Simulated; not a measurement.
What PBE and B3LYP cost for C2H6CuN2O2

C2H6CuN2O2 has 13 atoms, and is taken here with a charge of −1 and with spin multiplicity 1. A run at the B3LYP-D4/def2-TZVPD level (330 basis functions) needed 16 s, on 4 threads of an Arm Neoverse V1, building on an earlier run.

Neighbour distances include: Cu–O 1.82 Å, Cu–N 1.95 Å, C–N 1.31 Å, C–C 1.44 Å. Single points, run with an electronic-structure code. Settings: def2-TZVPD (330 functions); no search from other starts. Hardware for each run: 4 threads of an Arm Neoverse V1.

Method    Energy (hartree)  HOMO–LUMO gap (eV)  Wall time  Notes
PBE-D4    −1979.88295       0.59                7.0 s      started from an earlier run
B3LYP-D4  −1980.54465       1.90                16 s       started from an earlier run
PBE0-D4   −1979.84628       2.22                13 s

No ratio to PBE-D4 is drawn for B3LYP-D4 or PBE0-D4, because of different settings or a start from an earlier run. The highest filled level lies above zero in at least one run, where the extra charge is then held only by the finite basis.

The starting geometry is the same as above. Geometry optimisation, run with an electronic-structure code. Settings: def2-SVPD (208 functions); no search from other starts. r²SCAN-D4 took 44 s on 4 threads of an Arm Neoverse V1. Result: energy −1979.71670 hartree, HOMO–LUMO gap 1.09 eV.

The highest filled level lies above zero in at least one run, where the extra charge is then held only by the finite basis.

The B3LYP-D4/def2-TZVPD run was launched with:
    dft run in.yaml --threads 4 --pin off --events-out ev --progress --plain --max-ram 4787MiB

Times are wall-clock times, each measured once on a host shared with other jobs, which makes it rough. The program was a development build of December 2026, and later builds may differ in speed. The results hold for the settings shown, and need not be converged.
